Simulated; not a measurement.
What BLYP and CCSD(T) cost for C5H5F3O3

C5H5F3O3 (SMILES COC(=O)CC(=O)C(F)(F)F) has 16 atoms, and is taken here as neutral and with spin multiplicity 1. A run at the CCSD(T)/def2-TZVPP level (411 basis functions) took 29 s, on one NVIDIA H100 GPU and 4 threads of an AMD EPYC 7R13 (Zen 3). Every run below took under a minute.

Neighbour distances: C–F 1.32 to 1.34 Å, C–O 1.19 to 1.43 Å, C–C 1.51 to 1.55 Å, C–H 1.09 Å. Single points, run with an electronic-structure code. Each one ran with one NVIDIA H100 GPU and 4 threads of an AMD EPYC 7R13 (Zen 3).

Method        Basis                       Energy (hartree)  Correlation energy (hartree)  HOMO–LUMO gap (eV)  Dipole (D)  Wall time  Notes
BLYP-D4       def2-TZVPP (411 functions)  −718.95545        –                             3.89                –           4.5 s
revPBE-D4     def2-TZVPP (411 functions)  −718.86974        –                             3.86                –           4.7 s
B97M-V        def2-TZVPP (411 functions)  −718.88693        –                             4.69                –           7.0 s
r²SCAN-D4     def2-TZVPP (411 functions)  −718.72187        –                             4.36                4.20        5.5 s      also forces
CAM-B3LYP-D4  def2-TZVPP (411 functions)  −718.83160        –                             9.43                –           5.5 s
HSE06-D4      def2-TZVPP (411 functions)  −718.28372        –                             5.87                –           5.5 s
PBE0-D4       def2-TZVPP (411 functions)  −718.31655        –                             6.67                –           4.8 s
B2PLYP        def2-TZVPP (411 functions)  −718.58731        –                             –                   –           8.5 s      11 frozen orbitals
MP2           def2-QZVPP (777 functions)  −717.90708        −2.40418                      –                   –           14 s       11 frozen orbitals
RPA@PBE       def2-TZVPP (411 functions)  −718.73302        −3.39899                      –                   –           5.0 s      11 frozen orbitals
CCSD(T)       def2-TZVPP (411 functions)  −717.80818        −2.33641                      –                   –           29 s       11 frozen orbitals

No ratio to BLYP-D4/def2-TZVPP is drawn for the higher levels, because of different settings or a GPU on a shared host.

The CCSD(T)/def2-TZVPP run was launched with:
    dft run in.yaml --threads 4 --pin off --events-out ev --progress --plain --max-ram 66560MiB --backend cuda --devices 0, --max-vram 37GiB

Each time is the wall time of a single run on a host shared with other jobs, which makes it rough. Other jobs may have used the GPU too. The program was a development build of December 2026, and later builds may differ in speed. Unless noted, its times include a search for a lower state from other starts. The results hold for the settings shown, and need not be converged.
